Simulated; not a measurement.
# What PBE0 and CCSD(T) cost for AlSi2H3Cl2

AlSi2H3Cl2 (SMILES [SiH2]=[SiH][Al]([Cl])[Cl]) has 8 atoms, and is taken here as neutral and with spin multiplicity 1. A run at the CCSD(T)/def2-SVP level (105 basis functions) needed 6.0 s, on 2 threads of an Intel Xeon Platinum 8259CL (Cascade Lake). Every run below took under a minute.

Neighbour distances: Al–Cl 2.10 to 2.11 Å, Si–Si 2.17 Å, Al–Si 2.37 Å, Si–H 1.49 Å. Single points, run with an electronic-structure code. Each one ran with 2 threads of an Intel Xeon Platinum 8259CL (Cascade Lake).
- PBE0 (def2-TZVPD, 248 functions; also forces): 13 s; energy −1743.11277 hartree, HOMO–LUMO gap 3.76 eV, dipole 2.47 D
- MP2 (def2-TZVPP, 252 functions; 25 frozen orbitals): 8.7 s; energy −1741.36027 hartree, correlation energy −0.67862 hartree
- CCSD(T) (def2-SVP, 105 functions; 25 frozen orbitals): 6.0 s; energy −1740.66724 hartree, correlation energy −0.58661 hartree

No ratio to PBE0/def2-TZVPD is drawn for MP2/def2-TZVPP or CCSD(T)/def2-SVP, since the runs differ in settings.

The CCSD(T)/def2-SVP run was launched with `dft run input.yaml --threads 2 --pin off --max-ram 4350MiB --events-out events.jsonl --progress --plain --runs-dir runs`.

Each time is the wall time of a single run on a host shared with other jobs, which makes it rough. The times of the program are those of a development build of December 2026. Unless noted, its times include a search for a lower state from other starts. The results hold for the settings shown, and need not be converged.
